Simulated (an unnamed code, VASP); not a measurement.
Timings for TiPdGa: PBE and r²SCAN

The system is a crystal of composition TiPdGa. A run at the r²SCAN level (6 atoms, 6×6×4 k mesh) needed 4.1 min in VASP, with 1 MPI rank on an Intel Xeon Platinum 8488C (Sapphire Rapids).

Starting cell: 6 atoms, space group P6_3/mmc, edges of 4.410, 4.410 and 5.383 Å, angles of 90°, 90° and 120°, 15.11 Å³ per atom. Relaxation of cell and atoms, run with the unnamed code. Settings: plane waves to 420 eV with PAW; a 12×12×8 k mesh; no spin polarisation; PBE. Result: relaxed volume 15.46 Å³/atom, no gap.

The cell is the same as at the start above. Single point with forces and stress, computed with VASP 6.6.1. Settings: plane waves to 520 eV with PAW (Ga_d, Pd, Ti_sv); a 6×6×4 k mesh; no spin polarisation. r²SCAN took 4.1 min with 1 MPI rank on an Intel Xeon Platinum 8488C (Sapphire Rapids). Result: no gap, pressure 0.2 GPa.

The time of r²SCAN includes a first step with PBE, which took 58 s.

Each step of the r²SCAN run was launched with:
    mpirun -np 1 vasp_std > vasp.out

Times are wall-clock times, each measured once on a shared host, where other jobs can slow it. The results hold for the settings shown, and need not be converged.
